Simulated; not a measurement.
# CHF3Ge at 3 levels of theory: results, times and hardware

CHF3Ge (SMILES F[CH]=[Ge]([F])[F]) has 6 atoms, and is taken here as neutral and with spin multiplicity 1. A run at the CCSD(T)/def2-SVP level (93 basis functions) needed 9.0 s, on 1 thread of an Intel Xeon 6975P-C (Granite Rapids). Every run below took under ten seconds.

Neighbour distances: Ge–F 1.74 Å, Ge–C 1.92 Å, C–F 1.32 Å, C–H 1.11 Å. Single points, computed with an electronic-structure code. Each run used 1 thread of an Intel Xeon 6975P-C (Granite Rapids).
- MP2 (def2-TZVPP, 186 functions; 13 frozen orbitals): 5.1 s; energy −2413.40126 hartree, correlation energy −1.15070 hartree
- CCSD(T) (def2-SVP, 93 functions; 13 frozen orbitals): 9.0 s; energy −2412.49923 hartree, correlation energy −0.94879 hartree

No ratio is drawn from the two times, since the runs differ in settings.

Another geometry was used too. Neighbour distances: Ge–F 1.77 to 1.78 Å, Ge–C 2.01 Å, C–F 1.32 Å, C–H 1.10 Å. Single point, run with an electronic-structure code. Settings: def2-SVP (93 functions); no search from other starts. r²SCAN-D4 took 1.3 s on 1 thread of an Intel Xeon 6975P-C (Granite Rapids). Result: energy −2414.53270 hartree, HOMO–LUMO gap 2.20 eV.

The CCSD(T)/def2-SVP run was launched with `dft run input.yaml --threads 1 --pin off --max-ram 2610MiB --events-out events.jsonl --progress --plain --runs-dir runs`.

Each time is the wall time of a single run on a shared host, where other jobs can slow it. The times of the program are those of a development build of December 2026. Unless noted, its times include a search for a lower state from other starts. The results hold for the settings shown, and need not be converged.
